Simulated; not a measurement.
# Nb2C at 2 levels of theory: results, times and hardware

The system is a crystal of composition Nb2C. A relaxation of cell and atoms at the r²SCAN level (6 atoms, 6×6×6 k mesh) needed 2.5 min, on 1 thread of an Intel Xeon at 2.5 GHz (Skylake/Cascade Lake). Every run below took under five minutes.

Starting cell: 6 atoms, space group I4/mcm, edges of 4.676 Å, angles of 104.5°, 104.5° and 119.9°, 12.79 Å³ per atom. Relaxation of cell and atoms, run with an electronic-structure code. Settings: plane waves to 500 eV with PAW; a 6×6×6 k mesh; no spin polarisation. r²SCAN took 2.5 min on 1 thread of an Intel Xeon at 2.5 GHz (Skylake/Cascade Lake). Result: relaxed volume 13.00 Å³/atom, no gap.

Starting cell: 6 atoms, space group I4/mcm, edges of 4.629 Å, angles of 107.7°, 107.7° and 113.2°, 12.69 Å³ per atom. Relaxation of cell and atoms, computed with an electronic-structure code. Settings: plane waves to 420 eV with PAW; a 10×10×10 k mesh; no spin polarisation. PBEsol took 38 s on 1 thread of an Intel Xeon Platinum 8488C (Sapphire Rapids). Result: relaxed volume 12.72 Å³/atom, no gap.

The r²SCAN run was launched with `dft run input.yaml --threads 1 --pin off --max-ram 2560MiB --backend cpu --events-out ev --progress --plain --runs-dir out`.

Each time is the wall time of a single run on a shared host, where other jobs can slow it. The program was a development build of December 2026, and later builds may differ in speed. The results hold for the settings shown, and need not be converged.
